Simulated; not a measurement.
The cost of calculations on C4H7Cl

C4H7Cl (SMILES C=C(C)CCl) has 12 atoms, and is taken here as neutral and with spin multiplicity 1. A run at the CCSD(T)/def2-TZVPP level (264 basis functions) needed 2.6 min, on 4 threads of an Arm Neoverse V2. Every run below took under five minutes.

Neighbour distances: C–Cl 1.80 Å, C–C 1.33 to 1.49 Å, C–H 1.08 to 1.10 Å. Single points, computed with an electronic-structure code. Each run used 4 threads of an Arm Neoverse V2.

Method     Basis                       Energy (hartree)  Correlation energy (hartree)  HOMO–LUMO gap (eV)  Dipole (D)  Wall time  Notes
LDA        def2-TZVPP (264 functions)  −613.92277        –                             5.10                –           1.2 s
BLYP-D4    def2-TZVPP (264 functions)  −616.82558        –                             5.13                –           2.0 s
B97M-V     def2-TZVPP (264 functions)  −616.78047        –                             5.67                –           8.5 s
r²SCAN-D4  def2-TZVPP (264 functions)  −616.76605        –                             5.57                1.85        4.5 s      also forces
HSE06-D4   def2-TZVPP (264 functions)  −616.53713        –                             6.52                –           2.8 s
LC-ωPBE    def2-TZVPP (264 functions)  −616.66382        –                             12.34               –           2.3 s
PBE0-D4    def2-TZVPP (264 functions)  −616.55517        –                             7.30                –           2.7 s
PBE-QIDH   def2-TZVPP (264 functions)  −616.44110        –                             –                   –           5.5 s      9 frozen orbitals
MP2        def2-QZVPP (508 functions)  −616.04651        −0.92554                      –                   –           24 s       9 frozen orbitals
RPA@PBE    def2-TZVPP (264 functions)  −616.48705        −1.43528                      –                   –           5.5 s      9 frozen orbitals
CCSD(T)    def2-TZVPP (264 functions)  −616.05687        −0.95580                      –                   –           2.6 min    9 frozen orbitals

With matching settings and hardware, PBE-QIDH/def2-TZVPP took about 4.6 times as long as LDA/def2-TZVPP, RPA@PBE/def2-TZVPP about 4.6 times and CCSD(T)/def2-TZVPP about 130 times. No ratio to LDA/def2-TZVPP is drawn for r²SCAN-D4/def2-TZVPP or MP2/def2-QZVPP, since the runs differ in settings.

The CCSD(T)/def2-TZVPP run was launched with:
    dft run in.yaml --threads 4 --pin off --events-out ev --progress --plain --max-ram 10444MiB

Each time is the wall time of a single run on a shared host, where other jobs can slow it. The program was a development build of December 2026, and later builds may differ in speed. Unless noted, its times include a search for a lower state from other starts. The results hold for the settings shown, and need not be converged.
